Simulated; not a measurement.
# Timings for Al6Si4: PBE, PBE0 and more

Al6Si4 has 10 atoms, and is taken here as neutral and with spin multiplicity 1. A run at the PBE0-D4/def2-TZVP level (370 basis functions) took 30 s, on 4 threads of an Arm Neoverse V2, building on an earlier run. Every run below took under a minute.

Neighbour distances: Si–Si 2.39 to 2.56 Å, Al–Si 2.43 to 2.73 Å, Al–Al 2.53 to 3.01 Å. Single points, computed with an electronic-structure code. Settings: def2-TZVP (370 functions); no search from other starts; started from an earlier run. Hardware for each run: 4 threads of an Arm Neoverse V2.
- PBE-D4 (also forces): 14 s; energy −2611.35304 hartree, HOMO–LUMO gap 0.65 eV, dipole 1.54 D
- r²SCAN-D4: 29 s; energy −2612.42473 hartree, HOMO–LUMO gap 0.74 eV
- PBE0-D4: 30 s; energy −2611.54847 hartree, HOMO–LUMO gap 1.79 eV

No ratio to PBE-D4 is drawn for r²SCAN-D4 or PBE0-D4, since the runs differ in settings.

The PBE0-D4 run was launched with `dft run in.yaml --threads 4 --pin off --events-out ev --progress --plain --max-ram 6963MiB`.

Times are wall-clock times, each measured once on a shared host, where other jobs can slow it. The times of the program are those of a development build of December 2026. The results hold for the settings shown, and need not be converged.
